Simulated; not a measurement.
C3H11OPSi2: results and run times by method

C3H11OPSi2 (SMILES CC1C[SiH2]O[SiH]1P) has 18 atoms, and is taken here as neutral and with spin multiplicity 1. A run at the CCSD(T)/def2-SVP level (165 basis functions) finished in 35 s, on 4 threads of an Arm Neoverse V2.

Neighbour distances include: Si–P 2.26 Å, Si–O 1.68 Å, Si–C 1.89 to 1.91 Å, C–C 1.52 to 1.54 Å. Single points, run with an electronic-structure code. Each run used 4 threads of an Arm Neoverse V2.

Method   Basis                       Energy (hartree)  Correlation energy (hartree)  Wall time  Notes
MP2      def2-TZVPP (404 functions)  −1114.84433       −1.15322                      13 s       19 frozen orbitals
CCSD(T)  def2-SVP (165 functions)    −1114.17623       −1.04096                      35 s       19 frozen orbitals

No ratio is drawn from the two times, since the runs differ in settings.

Another geometry was used too. Neighbour distances include: Si–P 2.23 Å, Si–O 1.64 Å, Si–C 1.91 to 1.93 Å, C–C 1.52 to 1.54 Å. Single point, computed with an electronic-structure code. Settings: def2-SVP (165 functions); no search from other starts. r²SCAN-D4 took 2.6 s on 4 threads of an Arm Neoverse V2. Result: energy −1115.96483 hartree.

The CCSD(T)/def2-SVP run was launched with:
    dft run input.yaml --threads 4 --pin off --max-ram 7830MiB --events-out events.jsonl --progress --plain --runs-dir runs

Each time is the wall time of a single run on a shared host, where other jobs can slow it. The program was a development build of December 2026, and later builds may differ in speed. Unless noted, its times include a search for a lower state from other starts. The results hold for the settings shown, and need not be converged.
